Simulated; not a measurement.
# What PBE and r²SCAN cost for BeGeP2

The system is a crystal of composition BeGeP2. A relaxation of cell and atoms at the r²SCAN+rVV10 level (8 atoms, 12×12×2 k mesh) finished in 41 s, on 4 threads of an Arm Neoverse V1. Every run below took under a minute.

Starting cell: 8 atoms, space group P6_3/mmc, edges of 3.493, 3.493 and 11.298 Å, angles of 90°, 90° and 120°, 14.92 Å³ per atom. Relaxation of cell and atoms, run with an electronic-structure code. Settings: plane waves to 500 eV with PAW; a 12×12×2 k mesh; no spin polarisation. r²SCAN+rVV10 took 41 s on 4 threads of an Arm Neoverse V1. Result: relaxed volume 15.22 Å³/atom, no gap.

Starting cell: 8 atoms, space group P6_3/mmc, edges of 3.601, 3.601 and 12.758 Å, angles of 90°, 90° and 120°, 17.91 Å³ per atom. Relaxation of cell and atoms, computed with an electronic-structure code. Settings: plane waves to 420 eV with PAW; a 6×6×2 k mesh; no spin polarisation. PBE took 31 s on 1 thread of an Arm Neoverse V1. Result: relaxed volume 19.39 Å³/atom, no gap.

The r²SCAN+rVV10 run was launched with `dft run input.yaml --threads 4 --pin off --max-ram 4608MiB --backend cpu --events-out ev --progress --plain --runs-dir out`.

Times are wall-clock times, each measured once on a shared host, where other jobs can slow it. The program was a development build of December 2026, and later builds may differ in speed. Results belong to these settings; their convergence is not shown here.
